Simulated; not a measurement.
# Timings for C6H5MoN3O2: PBE, RPA@PBE and more

C6H5MoN3O2 has 17 atoms, and is taken here as neutral and with spin multiplicity 3, which need not be its ground state. A run at the RPA@PBE/def2-TZVP level (411 basis functions) finished in 9.0 s, on one NVIDIA H100 GPU and 2 threads of an AMD EPYC 7R13 (Zen 3), building on an earlier run.

Neighbour distances include: Mo–N 1.86 Å, Mo–C 2.06 to 2.39 Å, N–O 1.19 Å, C–N 1.19 Å. Single points, run with an electronic-structure code. Settings: def2-TZVP (411 functions); unrestricted; no search from other starts; core potential; started from an earlier run. Each one ran with one NVIDIA H100 GPU and 2 threads of an AMD EPYC 7R13 (Zen 3).

| Method | Energy (hartree) | Correlation energy (hartree) | Wall time | Notes |
| --- | --- | --- | --- | --- |
| BLYP-D4 | −614.64032 | – | 4.8 s | density fitting |
| PBE-D4 | −614.19016 | – | 5.5 s | density fitting |
| r²SCAN-D4 | −614.49971 | – | 6.0 s | density fitting |
| CAM-B3LYP-D4 | −614.41525 | – | 13 s | density fitting |
| PBE0-D4 | −614.10279 | – | 11 s | density fitting |
| ωB97M-V | −614.44053 | – | 13 s | density fitting |
| RPA@PBE | −614.33344 | −3.74567 | 9.0 s | 11 frozen orbitals |

No ratio to PBE-D4 is drawn for the higher levels, because of different settings or a start from an earlier run. ⟨S²⟩ of the unrestricted determinant reaches 2.23, against 2.00 for a pure spin state.

The RPA@PBE run was launched with `dft run in.yaml --threads 2 --pin off --events-out ev --progress --plain --max-ram 22528MiB --backend cuda --devices 0, --max-vram 18GiB`.

Each time is the wall time of a single run on a shared host, where other jobs can slow it. Other jobs may have used the GPU too. The times of the program are those of a development build of December 2026. The results hold for the settings shown, and need not be converged.
